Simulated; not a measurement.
# How long does CCSD(T) take for AlNH4F2?

AlNH4F2 has 8 atoms, and is taken here as neutral and with spin multiplicity 1. A run at the CCSD(T)/def2-TZVPP level (191 basis functions) finished in 77 s, on 2 threads of an Intel Xeon Platinum 8488C (Sapphire Rapids).

Neighbour distances: Al–F 1.67 Å, Al–N 2.03 Å, Al–H 1.58 Å, N–H 1.01 to 1.02 Å. Single points, run with an electronic-structure code. Hardware for each run: 2 threads of an Intel Xeon Platinum 8488C (Sapphire Rapids).

| Method | Basis | Energy (hartree) | Correlation energy (hartree) | HOMO–LUMO gap (eV) | Wall time | Notes |
| --- | --- | --- | --- | --- | --- | --- |
| LDA | def2-TZVPP (191 functions) | −496.79565 | – | – | 1.9 s |  |
| PBE-D4 | def2-TZVPP (191 functions) | −499.19882 | – | – | 2.8 s |  |
| B97M-V | def2-TZVPP (191 functions) | −499.46140 | – | – | 7.0 s |  |
| r²SCAN-D4 | def2-TZVPP (191 functions) | −499.46151 | – | – | 5.5 s |  |
| HF | STO-3G (28 functions) | −491.25369 | – | – | 0.20 s |  |
| B3LYP-D4 | def2-TZVPP (191 functions) | −499.63609 | – | – | 3.4 s |  |
| PBE0-D4 | def2-TZVPP (191 functions) | −499.22846 | – | 8.20 | 4.1 s |  |
| ωB97M-V | def2-TZVPP (191 functions) | −499.50732 | – | – | 10 s |  |
| B2PLYP | def2-TZVPP (191 functions) | −499.33867 | – | – | 7.5 s | 8 frozen orbitals |
| MP2 | def2-QZVPP (361 functions) | −498.81683 | −0.89139 | – | 25 s | 8 frozen orbitals |
| RPA@PBE | def2-TZVPP (191 functions) | −499.12852 | −1.27186 | – | 6.0 s | 8 frozen orbitals |
| CCSD(T) | def2-TZVPP (191 functions) | −498.76544 | −0.86072 | – | 77 s | 8 frozen orbitals |

With matching settings and hardware, B2PLYP/def2-TZVPP took about 2.7 times as long as PBE-D4/def2-TZVPP, RPA@PBE/def2-TZVPP about 2.2 times and CCSD(T)/def2-TZVPP about 28 times. No ratio to PBE-D4/def2-TZVPP is drawn for MP2/def2-QZVPP, since the runs differ in settings.

The CCSD(T)/def2-TZVPP run was launched with `dft run in.yaml --threads 2 --pin off --events-out ev --progress --plain --max-ram 4352MiB`.

Each time is the wall time of a single run on a shared host, where other jobs can slow it. The program was a development build of December 2026, and later builds may differ in speed. Unless noted, its times include a search for a lower state from other starts. Results belong to these settings; their convergence is not shown here.
